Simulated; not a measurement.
CH3ClMoOS at 2 levels of theory: results, times and hardware

CH3ClMoOS has 8 atoms, and is taken here as neutral and with spin multiplicity 1. A run at the r²SCAN-D4/def2-SVP level (110 basis functions) took 3.3 s, on 2 threads of an Arm Neoverse V2. Every run below took under ten seconds.

Neighbour distances include: Mo–Cl 2.19 Å, Mo–S 2.16 Å, Mo–C 1.85 Å, C–O 1.47 Å. Single points, run with an electronic-structure code. Hardware for each run: 2 threads of an Arm Neoverse V2.

Method     Basis                     Energy (hartree)  HOMO–LUMO gap (eV)  Wall time  Notes
r²SCAN-D4  def2-SVP (110 functions)  −1041.24069       2.24                3.3 s      no search from other starts; core potential
HF         STO-3G (58 functions)     −4896.58020       –                   1.4 s

No ratio is drawn from the two times, since the runs differ in settings.

The r²SCAN-D4/def2-SVP run was launched with:
    dft run input.yaml --threads 2 --pin off --max-ram 5220MiB --events-out events.jsonl --progress --plain --runs-dir runs

Times are wall-clock times, each measured once on a shared host, where other jobs can slow it. The program was a development build of December 2026, and later builds may differ in speed. Unless noted, its times include a search for a lower state from other starts. The results hold for the settings shown, and need not be converged.
